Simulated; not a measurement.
# CH7N2OY: results and run times by method

CH7N2OY has 12 atoms, and is taken here as neutral and with spin multiplicity 1. A run at the r²SCAN-D4/def2-SVP level (122 basis functions) finished in 1.9 s, on 2 threads of an Intel Xeon Platinum 8375C (Ice Lake). Every run below took under ten seconds.

Neighbour distances include: Y–O 2.51 Å, C–O 1.24 Å, C–N 1.35 Å, Y–H 1.84 to 1.91 Å. Single points, run with an electronic-structure code. Each run used 2 threads of an Intel Xeon Platinum 8375C (Ice Lake).

| Method | Basis | Energy (hartree) | HOMO–LUMO gap (eV) | Wall time | Notes |
| --- | --- | --- | --- | --- | --- |
| r²SCAN-D4 | def2-SVP (122 functions) | −265.07699 | 4.26 | 1.9 s | no search from other starts; core potential |
| HF | STO-3G (54 functions) | −3520.23421 | – | 0.52 s |  |

No ratio is drawn from the two times, since the runs differ in settings.

The r²SCAN-D4/def2-SVP run was launched with `dft run input.yaml --threads 2 --pin off --max-ram 5220MiB --events-out events.jsonl --progress --plain --runs-dir runs`.

Each time is the wall time of a single run on a host shared with other jobs, which makes it rough. The program was a development build of December 2026, and later builds may differ in speed. Unless noted, its times include a search for a lower state from other starts. Results belong to these settings; their convergence is not shown here.
